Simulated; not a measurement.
# How long does PBE0 take for CH3MgN?

CH3MgN has 6 atoms, and is taken here as neutral and with spin multiplicity 1. A geometry optimisation at the PBE0-D4/def2-TZVP level (112 basis functions) took 22 s, on 2 threads of an Arm Neoverse V2.

Neighbour distances include: Mg–N 1.95 Å, Mg–C 2.61 Å, C–N 1.24 Å, Mg–H 1.62 Å. Single points, run with an electronic-structure code. Each one ran with 2 threads of an Arm Neoverse V2.

| Method | Basis | Energy (hartree) | Wall time | Notes |
| --- | --- | --- | --- | --- |
| r²SCAN-D4 | def2-SVP (61 functions) | −294.44461 | 0.91 s | no search from other starts |
| HF | STO-3G (22 functions) | −289.93186 | 0.10 s |  |

No ratio is drawn from the two times, since the runs differ in settings.

Neighbour distances at the start include: Mg–N 1.95 Å, Mg–C 2.61 Å, C–N 1.24 Å, Mg–H 1.62 Å. Geometry optimisation, run with an electronic-structure code. Settings: def2-TZVP (112 functions). PBE0-D4 took 22 s on 2 threads of an Arm Neoverse V2. Result: energy −294.51919 hartree, dipole 0.58 D.

The PBE0-D4/def2-TZVP run was launched with `dft run in.yaml --threads 2 --pin off --events-out ev --progress --plain --max-ram 4352MiB`.

Times are wall-clock times, each measured once on a shared host, where other jobs can slow it. The times of the program are those of a development build of December 2026. Unless noted, its times include a search for a lower state from other starts. Results belong to these settings; their convergence is not shown here.
